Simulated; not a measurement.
What PBE and CCSD(T) cost for C5H8CuNSi

C5H8CuNSi has 16 atoms, and is taken here as neutral and with spin multiplicity 1. A run at the CCSD(T)/def2-SVP level (173 basis functions) needed 1.7 min, on 4 threads of an Arm Neoverse V1, building on an earlier run. Every run below took under five minutes.

Neighbour distances include: Cu–Si 2.26 Å, Cu–N 1.95 Å, C–N 1.35 Å, C–C 1.40 Å. Single points, run with an electronic-structure code. Settings: no search from other starts; started from an earlier run. Hardware for each run: 4 threads of an Arm Neoverse V1.

Method        Basis                      Energy (hartree)  Correlation energy (hartree)  HOMO–LUMO gap (eV)  Dipole (D)  Wall time  Notes
PBE-D4        def2-TZVP (316 functions)  −2179.54172       –                             1.89                –           6.5 s
r²SCAN-D4     def2-TZVP (316 functions)  −2180.05562       –                             2.10                9.44        15 s       also forces
HF            def2-TZVP (316 functions)  −2176.40498       –                             8.98                –           9.0 s
CAM-B3LYP-D4  def2-TZVP (316 functions)  −2180.21652       –                             5.89                –           13 s
PBE0-D4       def2-TZVP (316 functions)  −2179.57602       –                             3.58                –           12 s
ωB97M-V       def2-TZVP (316 functions)  −2180.00840       –                             7.67                –           30 s
MP2           def2-TZVP (316 functions)  −2177.96408       −1.55908                      –                   –           15 s       20 frozen orbitals
RPA@PBE       def2-TZVP (316 functions)  −2178.62909       −2.34641                      –                   –           20 s       20 frozen orbitals
CCSD(T)       def2-SVP (173 functions)   −2177.13827       −1.32807                      –                   –           1.7 min    20 frozen orbitals

No ratio to PBE-D4/def2-TZVP is drawn for the higher levels, because of different settings or a start from an earlier run.

The CCSD(T)/def2-SVP run was launched with:
    dft run in.yaml --threads 4 --pin off --events-out ev --progress --plain --max-ram 4787MiB

Each time is the wall time of a single run on a host shared with other jobs, which makes it rough. The times of the program are those of a development build of December 2026. Results belong to these settings; their convergence is not shown here.
